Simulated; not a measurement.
CH3OS: results and run times by method

CH3OS has 6 atoms, and is taken here with a charge of +1 and with spin multiplicity 1. A run at the CCSD(T)/def2-TZVPP level (146 basis functions) needed 15 s, on 2 threads of an Arm Neoverse V1.

Neighbour distances: C–S 2.04 Å, C–O 1.15 Å, S–H 1.35 Å, C–H 1.10 Å. Single points, run with an electronic-structure code. Settings: def2-TZVPP (146 functions). Each run used 2 threads of an Arm Neoverse V1.

Method     Energy (hartree)  Correlation energy (hartree)  HOMO–LUMO gap (eV)  Wall time  Notes
PBE-D4     −512.76123        –                             –                   1.2 s
r²SCAN-D4  −512.96658        –                             –                   2.6 s
B3LYP-D4   −513.07661        –                             –                   1.6 s
PBE0-D4    −512.78586        –                             7.12                1.6 s
ωB97M-V    −512.98564        –                             –                   5.5 s
CCSD(T)    −512.36538        −0.61674                      –                   15 s       7 frozen orbitals

With matching settings and hardware, r²SCAN-D4 took about 2.1 times as long as PBE-D4, ωB97M-V about 4.4 times and CCSD(T) about 12 times.

The CCSD(T) run was launched with:
    dft run in.yaml --threads 2 --pin off --events-out ev --progress --plain --max-ram 4352MiB

Times are wall-clock times, each measured once on a shared host, where other jobs can slow it. The times of the program are those of a development build of December 2026. Unless noted, its times include a search for a lower state from other starts. Results belong to these settings; their convergence is not shown here.
